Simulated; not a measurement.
# How long does HSE06 take for Mg63CuSi32?

The system is a supercell of composition Mg63CuSi32. A run at the HSE06 level (96 atoms, 1×1×1 shifted k mesh) needed 1.8 min, on one NVIDIA GB200 GPU and 8 threads of an Arm Neoverse V2. Every run below took under five minutes.

Cell: 96 atoms, edges of 12.649 Å, angles of 90°, 21.08 Å³ per atom. Single point with forces, populations and analysis of states, computed with an electronic-structure code. Settings: plane waves to 420 eV with PAW; a 1×1×1 shifted k mesh; spin-polarised; symmetry off. HSE06 took 1.8 min on one NVIDIA GB200 GPU and 8 threads of an Arm Neoverse V2. Result: largest force 0.202 eV/Å.

At one k point in this cell, the results of HSE06 may be off.

Starting cell: 96 atoms, edges of 12.649 Å, angles of 90°, 21.08 Å³ per atom. Its atoms' positions may differ from those above. Relaxation of the atoms, computed with an electronic-structure code. Further output: populations. Settings: plane waves to 420 eV with PAW; a 1×1×1 shifted k mesh; spin-polarised; symmetry off. PBEsol took 9.8 s on one NVIDIA GB200 GPU and 8 threads of an Arm Neoverse V2. Result: no gap, net moment 0.44 μB.

The HSE06 run was launched with `dft run in.yaml --threads 8 --pin off --max-ram 118750MiB --runs-dir r --events-out ev --progress --plain --backend cuda --devices 0, --max-vram 170GiB`.

Times are wall-clock times, each measured once on a shared host, where other jobs can slow it. Other jobs may have used the GPU too. The times of the program are those of a development build of December 2026. With spin, its times can include a search for a lower state. The 1×1×1 mesh is coarse, and a denser one would cost more. Results belong to these settings; their convergence is not shown here.
